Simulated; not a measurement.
# How long does CCSD(T) take for CH5OPS?

CH5OPS (SMILES OCSP) has 9 atoms, and is taken here as neutral and with spin multiplicity 1. A run at the CCSD(T)/def2-TZVPP level (216 basis functions) finished in 1.9 min, on 2 threads of an Intel Xeon Platinum 8259CL (Cascade Lake).

Neighbour distances include: P–S 2.09 Å, C–S 1.83 Å, C–O 1.39 Å, P–H 1.42 Å. Single points, computed with an electronic-structure code. Each one ran with 2 threads of an Intel Xeon Platinum 8259CL (Cascade Lake).

| Method | Basis | Energy (hartree) | Correlation energy (hartree) | HOMO–LUMO gap (eV) | Dipole (D) | Wall time | Notes |
| --- | --- | --- | --- | --- | --- | --- | --- |
| LDA | def2-TZVPP (216 functions) | −852.39748 | – | 4.76 | – | 2.7 s |  |
| revPBE-D4 | def2-TZVPP (216 functions) | −855.80206 | – | 4.92 | – | 4.3 s |  |
| B97M-V | def2-TZVPP (216 functions) | −855.73801 | – | 5.52 | – | 17 s |  |
| r²SCAN-D4 | def2-TZVPP (216 functions) | −855.83697 | – | 5.42 | 1.96 | 10 s | also forces |
| HSE06-D4 | def2-TZVPP (216 functions) | −855.54007 | – | 6.25 | – | 7.0 s |  |
| PBE0-D4 | def2-TZVPP (216 functions) | −855.56058 | – | 7.03 | – | 7.0 s |  |
| ωB97X-V | def2-TZVPP (216 functions) | −855.79811 | – | 11.55 | – | 16 s |  |
| B2PLYP | def2-TZVPP (216 functions) | −855.60981 | – | – | – | 12 s | 12 frozen orbitals |
| MP2 | def2-QZVPP (404 functions) | −854.80804 | −0.80683 | – | – | 42 s | 12 frozen orbitals |
| RPA@PBE | def2-TZVPP (216 functions) | −855.16300 | −1.24325 | – | – | 8.5 s | 12 frozen orbitals |
| CCSD(T) | def2-TZVPP (216 functions) | −854.80122 | −0.82686 | – | – | 1.9 min | 12 frozen orbitals |

With matching settings and hardware, B2PLYP/def2-TZVPP took about 4.4 times as long as LDA/def2-TZVPP, RPA@PBE/def2-TZVPP about 3.1 times and CCSD(T)/def2-TZVPP about 42 times. No ratio to LDA/def2-TZVPP is drawn for r²SCAN-D4/def2-TZVPP or MP2/def2-QZVPP, since the runs differ in settings.

The CCSD(T)/def2-TZVPP run was launched with `dft run in.yaml --threads 2 --pin off --events-out ev --progress --plain --max-ram 4352MiB`.

Times are wall-clock times, each measured once on a host shared with other jobs, which makes it rough. The program was a development build of December 2026, and later builds may differ in speed. Unless noted, its times include a search for a lower state from other starts. The results hold for the settings shown, and need not be converged.
